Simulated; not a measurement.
# C3H7BGeN2: results and run times by method

C3H7BGeN2 (SMILES Bn1ncc[c]1[GeH3]) has 14 atoms, and is taken here as neutral and with spin multiplicity 1. A run at the CCSD(T)/def2-SVP level (151 basis functions) finished in 77 s, on 2 threads of an Arm Neoverse V1. Every run below took under five minutes.

Neighbour distances include: Ge–C 1.94 Å, N–N 1.36 Å, C–N 1.31 to 1.39 Å, C–C 1.37 to 1.43 Å. Single points, computed with an electronic-structure code. Hardware for each run: 2 threads of an Arm Neoverse V1.

| Method | Basis | Energy (hartree) | Correlation energy (hartree) | Wall time | Notes |
| --- | --- | --- | --- | --- | --- |
| MP2 | def2-TZVPP (332 functions) | −2327.94010 | −1.23764 | 21 s | 15 frozen orbitals |
| CCSD(T) | def2-SVP (151 functions) | −2327.27598 | −1.11766 | 77 s | 15 frozen orbitals |

No ratio is drawn from the two times, since the runs differ in settings.

Another geometry was used too. Neighbour distances include: Ge–C 1.93 Å, N–N 1.35 Å, C–N 1.30 to 1.38 Å, C–C 1.37 to 1.42 Å. Single point, computed with an electronic-structure code. Settings: def2-SVP (151 functions); no search from other starts. r²SCAN-D4 took 4.5 s on 2 threads of an Arm Neoverse V1. Result: energy −2329.26790 hartree, HOMO–LUMO gap 4.31 eV.

The CCSD(T)/def2-SVP run was launched with `dft run input.yaml --threads 2 --pin off --max-ram 5220MiB --events-out events.jsonl --progress --plain --runs-dir runs`.

Times are wall-clock times, each measured once on a host shared with other jobs, which makes it rough. The times of the program are those of a development build of December 2026. Unless noted, its times include a search for a lower state from other starts. The results hold for the settings shown, and need not be converged.
